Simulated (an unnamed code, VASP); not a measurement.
# How long does HSE06 take for NaSr7Ti8O23?

The system is a supercell of composition NaSr7Ti8O23 with a charge of +1 per cell. A run at the HSE06 level (39 atoms, 1×1×1 shifted k mesh) took 19 min in VASP, with 1 MPI rank on an AMD EPYC 9R45 (Zen 5).

Cell: 39 atoms, edges of 7.783 Å, angles of 90°, 12.09 Å³ per atom. Single points with forces and stress, computed with VASP 6.6.1. Settings: plane waves to 520 eV with PAW (Na_pv, O, Sr_sv, Ti_sv); a 1×1×1 shifted k mesh; no spin polarisation; symmetry off. Hardware for each run: 1 MPI rank on an AMD EPYC 9R45 (Zen 5).

| Method | Largest force (eV/Å) | Wall time | Notes |
| --- | --- | --- | --- |
| PBEsol | 0.078 | 3.4 min |  |
| HSE06 | 0.162 | 19 min | PRECFOCK = Fast |

At the same numerical settings on the same kind of machine, HSE06 took about 5.5 times as long as PBEsol. The time of HSE06 includes a first step with PBE, which took 3.3 min.

The cell is the same as above. Single point with forces, populations, fields on a grid and analysis of states, run with the unnamed code. Settings: plane waves to 420 eV with PAW; a 1×1×1 shifted k mesh; no spin polarisation; symmetry off. HSE06 result: gap 4.21 eV, largest force 0.211 eV/Å.

Each step of the HSE06 (VASP) run was launched with `mpirun -np 1 vasp_std > vasp.out`.

Times are wall-clock times, each measured once on a shared host, where other jobs can slow it. The unnamed code was a development build of December 2026. Gaps lie between the cell's highest filled and lowest empty level on the k mesh. The 1×1×1 mesh is coarse, and a denser one would cost more. The results hold for the settings shown, and need not be converged.
